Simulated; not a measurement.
How long does CCSD(T) take for C6H3FO?

C6H3FO (SMILES C#Cc1cc(F)co1) has 11 atoms, and is taken here as neutral and with spin multiplicity 1. A run at the CCSD(T)/def2-SVP level (127 basis functions) finished in 31 s, on 2 threads of an Intel Xeon at 2.7 GHz. Every run below took under a minute.

Neighbour distances: C–F 1.32 Å, C–O 1.35 to 1.36 Å, C–C 1.21 to 1.42 Å, C–H 1.07 to 1.09 Å. Single points, run with an electronic-structure code. Each one ran with 2 threads of an Intel Xeon at 2.7 GHz.

Method   Basis                       Energy (hartree)  Correlation energy (hartree)  Wall time  Notes
MP2      def2-TZVPP (290 functions)  −404.69390        −1.39416                      16 s       8 frozen orbitals
CCSD(T)  def2-SVP (127 functions)    −404.02553        −1.19651                      31 s       8 frozen orbitals

No ratio is drawn from the two times, since the runs differ in settings.

Another geometry was used too. Neighbour distances: C–F 1.34 Å, C–O 1.34 to 1.35 Å, C–C 1.20 to 1.41 Å, C–H 1.05 to 1.07 Å. Single point, run with an electronic-structure code. Settings: def2-SVP (127 functions); no search from other starts. r²SCAN-D4 took 1.8 s on 2 threads of an Intel Xeon at 2.7 GHz. Result: energy −404.88250 hartree.

The CCSD(T)/def2-SVP run was launched with:
    dft run input.yaml --threads 2 --pin off --max-ram 4350MiB --events-out events.jsonl --progress --plain --runs-dir runs

Each time is the wall time of a single run on a host shared with other jobs, which makes it rough. The program was a development build of December 2026, and later builds may differ in speed. Unless noted, its times include a search for a lower state from other starts. The results hold for the settings shown, and need not be converged.
